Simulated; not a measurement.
# The cost of calculations on Cu6O4

Cu6O4 has 10 atoms, and is taken here as neutral and with spin multiplicity 3, which need not be its ground state. A run at the PBE0-D4/def2-SVP level (242 basis functions) finished in 2.0 min, on 4 threads of an Arm Neoverse V1. Every run below took under five minutes.

Neighbour distances: Cu–Cu 2.48 to 2.50 Å, Cu–O 1.92 to 1.93 Å. Single points, run with an electronic-structure code. Settings: def2-SVP (242 functions); unrestricted; no search from other starts. Each run used 4 threads of an Arm Neoverse V1.
- PBE-D4 (started from an earlier run): 24 s; energy −10140.87074 hartree
- r²SCAN-D4 (started from an earlier run): 57 s; energy −10142.44120 hartree
- PBE0-D4: 2.0 min; energy −10140.78081 hartree

No ratio to PBE-D4 is drawn for r²SCAN-D4 or PBE0-D4, because of different settings or a start from an earlier run.

The PBE0-D4 run was launched with `dft run in.yaml --threads 4 --pin off --events-out ev --progress --plain --max-ram 6963MiB`.

Times are wall-clock times, each measured once on a host shared with other jobs, which makes it rough. The program was a development build of December 2026, and later builds may differ in speed. The results hold for the settings shown, and need not be converged.
